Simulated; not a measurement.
# The cost of calculations on CH14O2Si9

CH14O2Si9 has 26 atoms, and is taken here as neutral and with spin multiplicity 1. A run at the CCSD(T)/def2-TZVP level (462 basis functions) needed 44 s, on one NVIDIA H100 GPU and 4 threads of an AMD EPYC 7R13 (Zen 3). Every run below took under a minute.

Neighbour distances include: Si–Si 2.34 to 2.37 Å, Si–O 1.75 Å, C–O 1.20 to 1.32 Å, Si–H 1.49 to 1.50 Å. Single points, run with an electronic-structure code. Hardware for each run: one NVIDIA H100 GPU and 4 threads of an AMD EPYC 7R13 (Zen 3).

| Method | Basis | Energy (hartree) | Dipole (D) | Wall time | Notes |
| --- | --- | --- | --- | --- | --- |
| LDA | def2-TZVPP | −2790.80256 | 0.96 | 4.3 s | also forces |
| PBE-D4 | def2-TZVPP | −2801.18795 | 0.96 | 4.5 s | also forces |
| B97M-V | def2-TZVPP | −2802.00087 | 1.04 | 7.4 s | also forces |
| r²SCAN-D4 | def2-TZVPP | −2802.37969 | 1.02 | 4.8 s | also forces |
| B3LYP-D4 | def2-TZVPP | −2802.93236 | 1.04 | 5.5 s | also forces |
| PBE0-D4 | def2-TZVPP | −2801.44096 | 1.04 | 5.2 s | also forces |
| ωB97M-V | def2-TZVPP | −2802.41802 | 1.05 | 9.4 s | also forces |
| PBE-QIDH | def2-TZVPP | −2800.59189 | – | 6.1 s |  |
| MP2 | def2-TZVPP | −2798.09235 | – | 5.2 s |  |
| CCSD(T) | def2-TZVP (462 functions) | −2798.26646 | – | 44 s |  |

No ratio to PBE-D4/def2-TZVPP is drawn for the higher levels, because of different settings or a GPU on a shared host.

Times are wall-clock times, each measured once on a shared host, where other jobs can slow it. Other jobs may have used the GPU too. The times of the program are those of a development build of December 2026. Unless noted, its times include a search for a lower state from other starts. The results hold for the settings shown, and need not be converged.
